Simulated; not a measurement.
C2H7BOSi: results and run times by method

C2H7BOSi (SMILES COB1C[SiH2]1) has 12 atoms, and is taken here as neutral and with spin multiplicity 1. A run at the CCSD(T)/def2-TZVPP level (264 basis functions) needed 64 s, on 4 threads of an Intel Xeon 6975P-C (Granite Rapids).

Neighbour distances include: Si–C 1.92 Å, B–Si 1.96 Å, C–O 1.42 Å, B–O 1.33 Å. Single points, computed with an electronic-structure code. Each run used 4 threads of an Intel Xeon 6975P-C (Granite Rapids).

Method     Basis                       Energy (hartree)  Correlation energy (hartree)  HOMO–LUMO gap (eV)  Dipole (D)  Wall time  Notes
PBE-D4     def2-TZVPP (264 functions)  −469.67195        –                             3.33                1.42        2.0 s      also forces
r²SCAN-D4  def2-TZVPP (264 functions)  −469.91856        –                             3.77                1.39        3.7 s      also forces
PBE0-D4    def2-TZVPP (264 functions)  −469.71744        –                             5.37                –           2.8 s
ωB97M-V    def2-TZVPP (264 functions)  −469.94235        –                             9.47                1.43        8.0 s      also forces
ωB97X-V    def2-TZVPP (264 functions)  −469.94707        –                             9.85                –           7.0 s
B2PLYP     def2-TZVPP (264 functions)  −469.77315        –                             –                   –           3.9 s      9 frozen orbitals
MP2        def2-QZVPP (508 functions)  −469.21316        −0.85139                      –                   –           24 s       9 frozen orbitals
CCSD(T)    def2-TZVPP (264 functions)  −469.22271        −0.87825                      –                   –           64 s       9 frozen orbitals

On like hardware and at like settings, r²SCAN-D4/def2-TZVPP took about 1.9 times as long as PBE-D4/def2-TZVPP, and ωB97M-V/def2-TZVPP about 4.1 times. No ratio to PBE-D4/def2-TZVPP is drawn for the other higher levels, since the runs differ in settings.

The CCSD(T)/def2-TZVPP run was launched with:
    dft run in.yaml --threads 4 --pin off --events-out ev --progress --plain --max-ram 10444MiB

Each time is the wall time of a single run on a host shared with other jobs, which makes it rough. The program was a development build of December 2026, and later builds may differ in speed. Unless noted, its times include a search for a lower state from other starts. The results hold for the settings shown, and need not be converged.
